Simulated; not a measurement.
# How long does PBE0 take for Sn21AsH28?

Sn21AsH28 has 50 atoms, and is taken here as neutral and with spin multiplicity 2. A run at the PBE0-D4/def2-TZVP level (1266 basis functions) needed 27 s, on one NVIDIA H100 GPU and 11 threads of an AMD EPYC 7R13 (Zen 3). Every run below took under a minute.

Neighbour distances: Sn–Sn 2.80 to 2.82 Å, Sn–As 2.66 to 2.67 Å, Sn–H 1.72 to 1.73 Å. Single points, run with an electronic-structure code. Settings: def2-TZVP (1266 functions); unrestricted; no search from other starts; density fitting; core potential. Hardware for each run: one NVIDIA H100 GPU and 11 threads of an AMD EPYC 7R13 (Zen 3).

| Method | Energy (hartree) | Wall time | Notes |
| --- | --- | --- | --- |
| PBE-D4 | −6753.23437 | 16 s | started from an earlier run |
| BHLYP-D4 | −6752.21730 | 26 s | started from an earlier run |
| PBE0-D4 | −6753.53042 | 27 s |  |

No ratio to PBE-D4 is drawn for BHLYP-D4 or PBE0-D4, because of different settings or a start from an earlier run.

The PBE0-D4 run was launched with `dft run in.yaml --threads 11 --pin off --events-out ev --progress --plain --max-ram 120832MiB --backend cuda --devices 0, --max-vram 75GiB`.

Times are wall-clock times, each measured once on a host shared with other jobs, which makes it rough. The program was a development build of December 2026, and later builds may differ in speed. Results belong to these settings; their convergence is not shown here.
